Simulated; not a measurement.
# C2H6AlIO at 8 levels of theory: results, times and hardware

C2H6AlIO has 11 atoms, and is taken here as neutral and with spin multiplicity 1. A run at the CCSD(T)/def2-TZVPP level (269 basis functions) took 6.4 min, on 4 threads of an Arm Neoverse V2. Every run below took under ten minutes.

Neighbour distances include: Al–I 2.64 Å, Al–C 1.96 to 2.01 Å, C–O 1.31 Å, Al–H 1.58 Å. Single points, computed with an electronic-structure code. Settings: core potential. Each run used 4 threads of an Arm Neoverse V2.

| Method | Basis | Energy (hartree) | Correlation energy (hartree) | HOMO–LUMO gap (eV) | Dipole (D) | Wall time | Notes |
| --- | --- | --- | --- | --- | --- | --- | --- |
| PBE-D4 | def2-TZVPP (269 functions) | −694.93787 | – | 3.01 | 2.63 | 3.2 s | also forces |
| r²SCAN-D4 | def2-TZVPP (269 functions) | −695.27586 | – | 3.43 | 2.75 | 6.5 s | also forces |
| B3LYP-D4 | def2-TZVPP (269 functions) | −695.40722 | – | 4.55 | 2.77 | 6.5 s | also forces |
| PBE0-D4 | def2-TZVPP (269 functions) | −694.99483 | – | 4.99 | – | 4.2 s |  |
| ωB97X-V | def2-TZVPP (269 functions) | −695.16412 | – | 9.26 | – | 11 s |  |
| B2PLYP | def2-TZVPP (269 functions) | −694.85659 | – | – | – | 8.0 s | 12 frozen orbitals |
| MP2 | def2-QZVPP (503 functions) | −694.14384 | −1.37788 | – | – | 29 s | 12 frozen orbitals |
| CCSD(T) | def2-TZVPP (269 functions) | −693.95481 | −1.20419 | – | – | 6.4 min | 12 frozen orbitals |

On like hardware and at like settings, r²SCAN-D4/def2-TZVPP took about 2.1 times as long as PBE-D4/def2-TZVPP, and B3LYP-D4/def2-TZVPP about 2.1 times. No ratio to PBE-D4/def2-TZVPP is drawn for the other higher levels, since the runs differ in settings.

The CCSD(T)/def2-TZVPP run was launched with `dft run in.yaml --threads 4 --pin off --events-out ev --progress --plain --max-ram 10444MiB`.

Times are wall-clock times, each measured once on a shared host, where other jobs can slow it. The program was a development build of December 2026, and later builds may differ in speed. Unless noted, its times include a search for a lower state from other starts. The results hold for the settings shown, and need not be converged.
